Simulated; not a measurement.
# How long does r²SCAN take for BAsO4?

The system is a crystal of composition BAsO4. A relaxation of cell and atoms at the r²SCAN+rVV10 level (6 atoms, 6×6×10 k mesh) needed 1.8 min, on 2 threads of an Intel Xeon at 2.5 GHz (Skylake/Cascade Lake). Every run below took under ten minutes.

Starting cell: 6 atoms, space group Cmmm, edges of 4.521, 4.521 and 2.537 Å, angles of 90°, 90° and 99.2°, 8.54 Å³ per atom. Relaxation of cell and atoms, computed with an electronic-structure code. Settings: plane waves to 500 eV with PAW; a 6×6×10 k mesh; no spin polarisation. r²SCAN+rVV10 took 1.8 min on 2 threads of an Intel Xeon at 2.5 GHz (Skylake/Cascade Lake). Result: relaxed volume 8.43 Å³/atom, gap 3.90 eV.

Starting cell: 6 atoms, edges of 4.556, 4.498 and 2.547 Å, angles of 89.3°, 89.7° and 99.5°, 8.58 Å³ per atom. Relaxation of cell and atoms, computed with an electronic-structure code. Settings: plane waves to 420 eV with PAW; a 4×4×8 k mesh; no spin polarisation. PBEsol took 8.0 min on 2 threads of an Intel Xeon at 2.5 GHz (Skylake/Cascade Lake). Result: relaxed volume 10.67 Å³/atom, gap 3.06 eV.

The r²SCAN+rVV10 run was launched with `dft run input.yaml --threads 2 --pin off --max-ram 2211MiB --backend cpu --events-out ev --progress --plain --runs-dir out`.

Each time is the wall time of a single run on a host shared with other jobs, which makes it rough. The times of the program are those of a development build of December 2026. Gaps are read on the k mesh, which can miss the band edges. Results belong to these settings; their convergence is not shown here.
